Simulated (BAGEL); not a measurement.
# C3H7O: results and run times by method

C3H7O has 11 atoms, and is taken here with a charge of +1 and with spin multiplicity 1. A run at the B3LYP/cc-pVDZ level (91 basis functions) took 11 s in BAGEL, on 1 thread of an Arm Neoverse V1.

Neighbour distances: C–O 1.37 to 1.40 Å, C–C 1.48 Å, C–H 1.08 to 1.10 Å. Single points, computed with BAGEL 1.2.2. Settings: cc-pVDZ (91 functions); density fitting with qzvpp-jkfit. Each run used 1 thread of an Arm Neoverse V1.
- HF: 1.2 s; energy −192.24773 hartree, HOMO–LUMO gap 14.02 eV
- B3LYP: 11 s; energy −193.43787 hartree, HOMO–LUMO gap 5.78 eV
- PBE0: 9.9 s; energy −193.20810 hartree, HOMO–LUMO gap 6.25 eV

No ratio to HF is drawn for B3LYP or PBE0, because of a very short run.

The B3LYP run was launched with `BAGEL_NUM_THREADS=1 BAGEL input.json > input.out`.

Each time is the wall time of a single run on a host shared with other jobs, which makes it rough. Results belong to these settings; their convergence is not shown here.
